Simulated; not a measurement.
# The cost of calculations on AlHClF3

AlHClF3 has 6 atoms, and is taken here as neutral and with spin multiplicity 1. A run at the CCSD(T)/def2-TZVPPD level (236 basis functions) finished in 2.0 min, on 4 threads of an Arm Neoverse V2.

Neighbour distances: Al–Cl 2.47 Å, Al–F 1.64 to 1.65 Å, Cl–H 1.29 Å. Single points, computed with an electronic-structure code. Hardware for each run: 4 threads of an Arm Neoverse V2.

| Method | Basis | Energy (hartree) | Correlation energy (hartree) | HOMO–LUMO gap (eV) | Wall time | Notes |
| --- | --- | --- | --- | --- | --- | --- |
| PBE-D4 | def2-TZVPPD (236 functions) | −1002.56634 | – | – | 1.9 s |  |
| revPBE-D4 | def2-TZVPPD (236 functions) | −1002.93428 | – | – | 1.9 s |  |
| B97M-V | def2-TZVPPD (236 functions) | −1002.88701 | – | – | 7.5 s |  |
| r²SCAN-D4 | def2-TZVPPD (236 functions) | −1003.00035 | – | – | 3.7 s |  |
| HF | STO-3G (34 functions) | −988.39049 | – | – | 0.10 s |  |
| B3LYP-D4 | def2-TZVPPD (236 functions) | −1003.22055 | – | – | 2.9 s |  |
| HSE06-D4 | def2-TZVPPD (236 functions) | −1002.59744 | – | – | 2.8 s |  |
| PBE0-D4 | def2-TZVPPD (236 functions) | −1002.62350 | – | 9.80 | 2.9 s |  |
| B2PLYP | def2-TZVPPD (236 functions) | −1002.78398 | – | – | 4.8 s | 13 frozen orbitals |
| MP2 | def2-QZVPPD (386 functions) | −1001.90181 | −1.13573 | – | 11 s | 13 frozen orbitals |
| CCSD(T) | def2-TZVPPD (236 functions) | −1001.82343 | −1.09130 | – | 2.0 min | 13 frozen orbitals |

At the same numerical settings on the same kind of machine, PBE0-D4/def2-TZVPPD took about 1.5 times as long as PBE-D4/def2-TZVPPD, B2PLYP/def2-TZVPPD about 2.5 times and CCSD(T)/def2-TZVPPD about 64 times. No ratio to PBE-D4/def2-TZVPPD is drawn for MP2/def2-QZVPPD, since the runs differ in settings.

The CCSD(T)/def2-TZVPPD run was launched with `dft run in.yaml --threads 4 --pin off --events-out ev --progress --plain --max-ram 9574MiB`.

Times are wall-clock times, each measured once on a shared host, where other jobs can slow it. The program was a development build of December 2026, and later builds may differ in speed. Unless noted, its times include a search for a lower state from other starts. The results hold for the settings shown, and need not be converged.
